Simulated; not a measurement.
# What HF and r²SCAN cost for C5H9GaO

C5H9GaO has 16 atoms, and is taken here as neutral and with spin multiplicity 1. A run at the r²SCAN-D4/def2-SVP level (161 basis functions) finished in 2.8 s, on 4 threads of an Arm Neoverse V1. Every run below took under ten seconds.

Neighbour distances include: Ga–C 2.11 Å, C–O 1.43 Å, C–C 1.22 to 1.52 Å, O–H 0.96 Å. No bond of normal length joins C3H3Ga and C2H6O, which come within 2.37 Å. Single points, run with an electronic-structure code. Each run used 4 threads of an Arm Neoverse V1.

| Method | Basis | Energy (hartree) | Wall time | Notes |
| --- | --- | --- | --- | --- |
| r²SCAN-D4 | def2-SVP (161 functions) | −2195.34137 | 2.8 s | no search from other starts |
| HF | STO-3G (57 functions) | −2166.86110 | 1.4 s |  |

No cost ratio is given, since the runs differ in settings.

The r²SCAN-D4/def2-SVP run was launched with `dft run input.yaml --threads 4 --pin off --max-ram 7830MiB --events-out events.jsonl --progress --plain --runs-dir runs`.

Times are wall-clock times, each measured once on a host shared with other jobs, which makes it rough. The program was a development build of December 2026, and later builds may differ in speed. Unless noted, its times include a search for a lower state from other starts. The results hold for the settings shown, and need not be converged.
